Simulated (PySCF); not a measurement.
# What HF and CCSD(T) cost for AlH3Cl

AlH3Cl (SMILES [AlH2][ClH+]) has 5 atoms, and is taken here with a charge of +1 and with spin multiplicity 1. A run at the CCSD(T)/ma-def2-TZVP level (100 basis functions) took 8.7 s in PySCF, on 1 thread of an AMD EPYC 7B13 (Zen 3).

Neighbour distances: Al–Cl 2.40 Å, Cl–H 1.30 Å, Al–H 1.56 Å. Single points, run with PySCF 2.14.0 (with in-house routines). Each run used 1 thread of an AMD EPYC 7B13 (Zen 3).
- HF (ma-def2-TZVP, 100 functions; density fitting): 0.34 s; energy −702.91866 hartree, HOMO–LUMO gap 13.78 eV
- M06-2X (def2-TZVP, 92 functions; density fitting): 2.0 s; energy −704.11648 hartree, HOMO–LUMO gap 9.45 eV
- MP2 (ma-def2-TZVP, 100 functions; 10 frozen orbitals): 1.4 s; energy −703.17791 hartree, correlation energy −0.25922 hartree
- CCSD(T) (ma-def2-TZVP, 100 functions; 10 frozen orbitals): 8.7 s; energy −703.22524 hartree, correlation energy −0.30656 hartree

No ratio to HF/ma-def2-TZVP is drawn for M06-2X/def2-TZVP, MP2/ma-def2-TZVP or CCSD(T)/ma-def2-TZVP, since the runs differ in settings. MP2/ma-def2-TZVP gives 85 % of the correlation energy of CCSD(T)/ma-def2-TZVP.

Each time is the wall time of a single run on a host shared with other jobs, which makes it rough. Results belong to these settings; their convergence is not shown here.
